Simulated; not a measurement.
# GaGeHOCl2 at 4 levels of theory: results, times and hardware

GaGeHOCl2 has 6 atoms, and is taken here as neutral and with spin multiplicity 1. A run at the CCSD(T)/def2-SVP level (119 basis functions) needed 12 s, on 2 threads of an Intel Xeon 6975P-C (Granite Rapids).

Neighbour distances include: Ge–Cl 2.37 Å, Ga–Cl 2.75 Å, Ge–O 1.97 Å, Ga–O 2.17 Å. Single points, run with an electronic-structure code. Each run used 2 threads of an Intel Xeon 6975P-C (Granite Rapids).

| Method | Basis | Energy (hartree) | Correlation energy (hartree) | HOMO–LUMO gap (eV) | Dipole (D) | Wall time | Notes |
| --- | --- | --- | --- | --- | --- | --- | --- |
| PBE0 | def2-TZVPD (249 functions) | −4997.41531 | – | 5.69 | 2.85 | 12 s | also forces |
| MP2 | def2-TZVPP (225 functions) | −4994.34083 | −1.06503 | – | – | 6.6 s | 29 frozen orbitals |
| CCSD(T) | def2-SVP (119 functions) | −4993.26062 | −0.90619 | – | – | 12 s | 29 frozen orbitals |

No ratio to PBE0/def2-TZVPD is drawn for MP2/def2-TZVPP or CCSD(T)/def2-SVP, since the runs differ in settings.

Another geometry was used too. Neighbour distances include: Ge–Cl 2.17 to 2.36 Å, Ga–Cl 2.55 Å, Ge–O 2.15 Å, Ga–O 2.08 Å. Single point, run with an electronic-structure code. Settings: def2-SVP (119 functions); no search from other starts. r²SCAN-D4 took 1.8 s on 2 threads of an Intel Xeon 6975P-C (Granite Rapids). Result: energy −4997.28133 hartree, HOMO–LUMO gap 4.13 eV.

The CCSD(T)/def2-SVP run was launched with `dft run input.yaml --threads 2 --pin off --max-ram 4350MiB --events-out events.jsonl --progress --plain --runs-dir runs`.

Times are wall-clock times, each measured once on a shared host, where other jobs can slow it. The times of the program are those of a development build of December 2026. Unless noted, its times include a search for a lower state from other starts. Results belong to these settings; their convergence is not shown here.
